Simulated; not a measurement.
The cost of calculations on GeSi2H5

GeSi2H5 (SMILES [SiH+]=[SiH][GeH3]) has 8 atoms, and is taken here with a charge of +1 and with spin multiplicity 1. A run at the r²SCAN-D4/def2-SVP level (93 basis functions) needed 1.5 s, on 2 threads of an Intel Xeon Platinum 8259CL (Cascade Lake). Every run below took under ten seconds.

Neighbour distances: Ge–Si 2.41 Å, Si–Si 2.32 Å, Ge–H 1.49 Å, Si–H 1.47 to 1.50 Å. Single points, computed with an electronic-structure code. Each run used 2 threads of an Intel Xeon Platinum 8259CL (Cascade Lake).

Method     Basis                    Energy (hartree)  HOMO–LUMO gap (eV)  Wall time  Notes
r²SCAN-D4  def2-SVP (93 functions)  −2658.10527       1.84                1.5 s      no search from other starts
HF         STO-3G (41 functions)    −2625.65645       –                   0.34 s

No ratio is drawn from the two times, since the runs differ in settings.

The r²SCAN-D4/def2-SVP run was launched with:
    dft run input.yaml --threads 2 --pin off --max-ram 4350MiB --events-out events.jsonl --progress --plain --runs-dir runs

Each time is the wall time of a single run on a host shared with other jobs, which makes it rough. The program was a development build of December 2026, and later builds may differ in speed. Unless noted, its times include a search for a lower state from other starts. The results hold for the settings shown, and need not be converged.
